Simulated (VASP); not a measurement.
Hf4F3 at 2 levels of theory: results, times and hardware

The system is a crystal of composition Hf4F3. A run at the r²SCAN level (7 atoms, 6×6×6 k mesh) needed 14 min in VASP, with 1 MPI rank on an AMD EPYC (Zen 5).

Cell: 7 atoms, space group P-42m, edges of 4.881, 4.881 and 5.142 Å, angles of 90°, 17.51 Å³ per atom. Single points with forces and stress, run with VASP 6.6.1. Settings: a 6×6×6 k mesh; no spin polarisation.

Method  Basis                   Gap (eV)  Pressure (GPa)  Largest force (eV/Å)  Wall time  Hardware
PBE     PAW (F, Hf_pv), 520 eV  none      −1.5            0.038                 88 s       1 MPI rank, Intel Xeon 6975P-C (Granite Rapids)
r²SCAN  PAW (F, Hf_pv), 660 eV  none      −4.8            0.127                 14 min     1 MPI rank, AMD EPYC (Zen 5)

No ratio is drawn from the two times, since the runs differ in hardware and settings. The time of r²SCAN includes a first step with PBE, which took 3.2 min.

Each step of the r²SCAN run was launched with:
    mpirun -np 1 vasp_std > vasp.out

Times are wall-clock times, each measured once on a host shared with other jobs, which makes it rough. The results hold for the settings shown, and need not be converged.
